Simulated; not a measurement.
Timings for C3H11BClN: BLYP, CCSD(T) and more

C3H11BClN (SMILES C[NH2+][B-](C)(C)Cl) has 17 atoms, and is taken here as neutral and with spin multiplicity 1. A run at the CCSD(T)/def2-SVP level (143 basis functions) finished in 26 s, on 4 threads of an Arm Neoverse V1.

Neighbour distances include: B–Cl 1.89 Å, C–N 1.47 Å, B–N 1.64 Å, B–C 1.60 Å. Single points, computed with an electronic-structure code. Each run used 4 threads of an Arm Neoverse V1.

Method      Basis                        Energy (hartree)  Correlation energy (hartree)  HOMO–LUMO gap (eV)  Dipole (D)  Wall time  Notes
BLYP-D4     def2-TZVPP (351 functions)   −660.82048        –                             5.06                –           4.1 s
revPBE-D4   def2-TZVPP (351 functions)   −660.80640        –                             5.24                –           4.0 s
B97M-V      def2-TZVPP (351 functions)   −660.80481        –                             5.79                –           19 s
r²SCAN-D4   def2-TZVPP (351 functions)   −660.76473        –                             6.16                5.62        9.5 s      also forces
HF          def2-mTZVPP (182 functions)  −660.11479        –                             –                   –           7.5 s      scalar-relativistic
HSE06-D4    def2-TZVPP (351 functions)   −660.50536        –                             6.59                –           7.5 s
PBE0-D4     def2-TZVPP (351 functions)   −660.52691        –                             7.37                –           7.0 s
r²SCAN0-D4  def2-TZVPP (351 functions)   −660.74831        –                             8.00                –           11 s
B2PLYP      def2-TZVPP (351 functions)   −660.59442        –                             –                   –           13 s       10 frozen orbitals
MP2         def2-TZVPP (351 functions)   −659.87754        −1.07278                      –                   –           9.0 s      10 frozen orbitals
RPA@PBE     def2-TZVPP (351 functions)   −660.54177        −1.79519                      –                   –           13 s       10 frozen orbitals
CCSD(T)     def2-SVP (143 functions)     −659.38629        −0.95485                      –                   –           26 s       10 frozen orbitals

On like hardware and at like settings, B2PLYP/def2-TZVPP took about 3.2 times as long as BLYP-D4/def2-TZVPP, MP2/def2-TZVPP about 2.2 times and RPA@PBE/def2-TZVPP about 3.2 times. No ratio to BLYP-D4/def2-TZVPP is drawn for r²SCAN-D4/def2-TZVPP or CCSD(T)/def2-SVP, since the runs differ in settings.

The CCSD(T)/def2-SVP run was launched with:
    dft run in.yaml --threads 4 --pin off --events-out ev --progress --plain --max-ram 11315MiB

Times are wall-clock times, each measured once on a shared host, where other jobs can slow it. The program was a development build of December 2026, and later builds may differ in speed. Unless noted, its times include a search for a lower state from other starts. Results belong to these settings; their convergence is not shown here.
